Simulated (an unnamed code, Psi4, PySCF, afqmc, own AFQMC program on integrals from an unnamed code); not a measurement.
NH3O at 20 levels of theory: results, times and hardware

NH3O has 5 atoms, and is taken here with a charge of +1 and with spin multiplicity 2.

Neighbour distances: N–O 1.42 Å, O–H 0.96 Å, N–H 1.02 Å. Single points, computed with the unnamed code. Settings: unrestricted.

Method    Basis                       Energy (hartree)  Correlation energy (hartree)  Wall time  Hardware                   Notes
PBE       def2-TZVPP (104 functions)  −131.25289        –                             5.1 s      1 thread, Arm Neoverse V2
revPBE    def2-TZVPP (104 functions)  −131.36225        –                             5.1 s      1 thread, Arm Neoverse V2
r²SCAN    def2-TZVPP (104 functions)  −131.32625        –                             9.3 s      1 thread, Arm Neoverse V2
HF        def2-TZVPP (104 functions)  −130.70328        –                             3.0 s      1 thread, Arm Neoverse V2
B3LYP     def2-TZVPP (104 functions)  −131.39330        –                             6.6 s      1 thread, Arm Neoverse V2
PBE0      def2-TZVPP (104 functions)  −131.24880        –                             6.6 s      1 thread, Arm Neoverse V2
ωB97M-V   def2-TZVPP (104 functions)  −131.34061        –                             39 s       1 thread, Arm Neoverse V2
B2PLYP    def2-TZVPP (104 functions)  −131.29696        –                             7.5 s      1 thread, Arm Neoverse V2  2 frozen orbitals
MP2       def2-TZVPP (104 functions)  −131.11977        −0.41649                      3.3 s      1 thread, Arm Neoverse V2  2 frozen orbitals
RPA@PBE   def2-TZVPP (104 functions)  −131.36238        −0.69147                      12 s       1 thread, Arm Neoverse V2  2 frozen orbitals
CCSD(T)   def2-TZVPP (104 functions)  −131.15618        −0.45290                      48 s       1 thread, Arm Neoverse V2  2 frozen orbitals
CCSDT     STO-3G (13 functions)       −129.10041        −0.11762                      0.62 s     1 thread, Arm Neoverse V1  2 frozen orbitals
CCSDT(Q)  STO-3G (13 functions)       −129.10059        −0.11780                      0.87 s     1 thread, Arm Neoverse V1  2 frozen orbitals
CCSDTQ    STO-3G (13 functions)       −129.10063        −0.11784                      31 s       1 thread, Arm Neoverse V1  2 frozen orbitals
full CI   STO-3G (13 functions)       −129.10064        –                             1.3 s      1 thread, Arm Neoverse V1  2 frozen orbitals

No ratio to PBE/def2-TZVPP is drawn for the higher levels, because of different hardware or settings or searches for a lower state. MP2/def2-TZVPP gives 92 % of the correlation energy of CCSD(T)/def2-TZVPP.

The geometry is the same as above. Single points, computed with Psi4 1.11. Settings: def2-TZVPP (104 functions); unrestricted.

Method  Energy (hartree)  Correlation energy (hartree)  Notes
PBE     −131.25289        –
r²SCAN  −131.32625        –
HF      −130.70328        –                             also forces
HSE06   −131.26060        –
B2PLYP  −131.29695        –                             2 frozen orbitals; density fitting for correlation
MP2     −131.11977        −0.41649                      2 frozen orbitals
MP3     −131.13365        −0.43037                      2 frozen orbitals
CCSD    −131.14033        −0.43705                      2 frozen orbitals

MP2 gives 95 % of the correlation energy of CCSD.

Neighbour distances: N–O 1.42 Å, O–H 0.96 Å, N–H 1.02 Å. Single point, computed with afqmc (an in-house AFQMC program). Settings: cc-pVDZ (43 functions); unrestricted; 13 correlated electrons; integrals made beforehand. AFQMC/HF (phaseless, with the HF trial state; statistical error 3.04 millihartree) result: energy −131.01732 hartree.

Neighbour distances: N–O 1.42 Å, O–H 0.96 Å, N–H 1.02 Å. Single points, run with PySCF 2.14.0. Settings: unrestricted.

Method   Basis                       Energy (hartree)  Correlation energy (hartree)  Notes
PBE      def2-TZVPP (104 functions)  −131.25289        –
r²SCAN   def2-TZVPP (104 functions)  −131.32625        –
PBE0     def2-TZVPP (104 functions)  −131.24880        –
B2PLYP   def2-TZVPP (104 functions)  −131.29696        –                             2 frozen orbitals
MP2      STO-6G (13 functions)       −130.30651        −0.08598                      2 frozen orbitals
CISD     STO-6G (13 functions)       −130.33275        −0.11222                      2 frozen orbitals
CCSD(T)  def2-TZVPP (104 functions)  −131.15618        −0.45290                      2 frozen orbitals
CCSDT    STO-6G (13 functions)       −130.33955        −0.11902                      2 frozen orbitals

The AFQMC/HF/cc-pVDZ run was launched with:
    afqmc ham --method phaseless --trial hf --walkers 120 --populations 1 --least-time 40 --time-step 0.005 --steps-per-block 20 --equilibration-blocks 112 --max-blocks 600 --target-error 0.00129 --factor-cut 1e-05 --start spin_pure --seed 1537 --taylor-order 6

Each time is the wall time of a single run on a shared host, where other jobs can slow it. The times of the unnamed code are those of a development build of December 2026. Unless noted, its times include a search for a lower state from other starts. Results belong to these settings; their convergence is not shown here.
